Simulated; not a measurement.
# Timings for C2H5BSi: PBE, CCSD(T) and more

C2H5BSi has 9 atoms, and is taken here as neutral and with spin multiplicity 1. A run at the CCSD(T)/def2-TZVPP level (205 basis functions) took 91 s, on 2 threads of an Intel Xeon at 2.5 GHz. Every run below took under five minutes.

Neighbour distances include: Si–C 1.72 Å, C–C 1.44 Å, B–C 1.39 Å, Si–H 1.48 Å. Single points, run with an electronic-structure code. Settings: def2-TZVPP (205 functions). Each run used 2 threads of an Intel Xeon at 2.5 GHz.
- PBE-D4: 4.6 s; energy −393.18281 hartree
- r²SCAN-D4: 7.5 s; energy −393.38432 hartree
- B3LYP-D4: 6.5 s; energy −393.52240 hartree
- PBE0-D4: 6.0 s; energy −393.22116 hartree, HOMO–LUMO gap 3.67 eV
- ωB97M-V: 16 s; energy −393.39629 hartree
- CCSD(T) (8 frozen orbitals): 91 s; energy −392.77922 hartree, correlation energy −0.60527 hartree

On like hardware and at like settings, r²SCAN-D4 took about 1.6 times as long as PBE-D4, ωB97M-V about 3.5 times and CCSD(T) about 20 times.

The CCSD(T) run was launched with `dft run in.yaml --threads 2 --pin off --events-out ev --progress --plain --max-ram 4352MiB`.

Times are wall-clock times, each measured once on a host shared with other jobs, which makes it rough. The times of the program are those of a development build of December 2026. Unless noted, its times include a search for a lower state from other starts. Results belong to these settings; their convergence is not shown here.
